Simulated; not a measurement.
# How long does PBE0 take for C40H36N6Si2?

C40H36N6Si2 has 84 atoms, and is taken here with a charge of −1 and with spin multiplicity 2. A run at the PBE0-D4/def2-SVP level (860 basis functions) took 21 s, on one NVIDIA H100 GPU and 4 threads of an AMD EPYC 7R13 (Zen 3).

Neighbour distances: Si–C 1.85 to 1.88 Å, C–N 1.32 to 1.35 Å, C–C 1.23 to 1.48 Å, C–H 1.09 to 1.10 Å. Single points, computed with an electronic-structure code. Settings: def2-SVP (860 functions); unrestricted; no search from other starts; density fitting. Each run used one NVIDIA H100 GPU and 4 threads of an AMD EPYC 7R13 (Zen 3).
- PBE-D4 (started from an earlier run): 14 s; energy −2449.46264 hartree
- PBE0-D4: 21 s; energy −2449.65043 hartree

No ratio is drawn from the two times, since the runs differ in settings.

The PBE0-D4 run was launched with `dft run in.yaml --threads 4 --pin off --events-out ev --progress --plain --max-ram 66560MiB --backend cuda --devices 0, --max-vram 37GiB`.

Each time is the wall time of a single run on a host shared with other jobs, which makes it rough. Other jobs may have used the GPU too. The program was a development build of December 2026, and later builds may differ in speed. The results hold for the settings shown, and need not be converged.
